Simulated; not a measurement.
# CH4OSiTe: results and run times by method

CH4OSiTe has 8 atoms, and is taken here as neutral and with spin multiplicity 1. A run at the r²SCAN-D4/def2-SVP level (92 basis functions) needed 1.5 s, on 1 thread of an Intel Xeon 6975P-C (Granite Rapids). Every run below took under ten seconds.

Neighbour distances include: Si–Te 3.03 Å, Te–O 1.95 Å, C–Te 2.09 Å, Si–C 1.92 Å. No bond of normal length joins CH2OSiTe, H and H, which come within 0.79 Å. Single points, computed with an electronic-structure code. Hardware for each run: 1 thread of an Intel Xeon 6975P-C (Granite Rapids).
- r²SCAN-D4 (def2-SVP, 92 functions; no search from other starts; core potential): 1.5 s; energy −672.79314 hartree
- HF (STO-3G, 50 functions): 0.52 s; energy −6945.97566 hartree

No ratio is drawn from the two times, since the runs differ in settings.

The r²SCAN-D4/def2-SVP run was launched with `dft run input.yaml --threads 1 --pin off --max-ram 2610MiB --events-out events.jsonl --progress --plain --runs-dir runs`.

Times are wall-clock times, each measured once on a shared host, where other jobs can slow it. The times of the program are those of a development build of December 2026. Unless noted, its times include a search for a lower state from other starts. Results belong to these settings; their convergence is not shown here.
